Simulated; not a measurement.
# Timings for C8F12Mo2O8: PBE, PBE0 and more

C8F12Mo2O8 has 30 atoms, and is taken here as neutral and with spin multiplicity 3, which need not be its ground state. A run at the PBE0-D4/def2-TZVP level (948 basis functions) took 16 s, on one NVIDIA H100 GPU and 2 threads of an AMD EPYC 7R13 (Zen 3). Every run below took under a minute.

Neighbour distances include: Mo–Mo 2.11 Å, Mo–O 2.09 Å, C–F 1.34 to 1.35 Å, C–O 1.28 Å. Single points, computed with an electronic-structure code. Settings: def2-TZVP (948 functions); unrestricted; no search from other starts; density fitting; core potential. Hardware for each run: one NVIDIA H100 GPU and 2 threads of an AMD EPYC 7R13 (Zen 3).

| Method | Energy (hartree) | Wall time | Notes |
| --- | --- | --- | --- |
| PBE-D4 | −2240.49936 | 15 s | started from an earlier run |
| r²SCAN-D4 | −2241.63448 | 19 s | started from an earlier run |
| PBE0-D4 | −2240.33881 | 16 s |  |

No ratio to PBE-D4 is drawn for r²SCAN-D4 or PBE0-D4, because of different settings or a start from an earlier run.

The PBE0-D4 run was launched with `dft run in.yaml --threads 2 --pin off --events-out ev --progress --plain --max-ram 32768MiB --backend cuda --devices 0, --max-vram 18GiB`.

Each time is the wall time of a single run on a shared host, where other jobs can slow it. Other jobs may have used the GPU too. The program was a development build of December 2026, and later builds may differ in speed. Results belong to these settings; their convergence is not shown here.
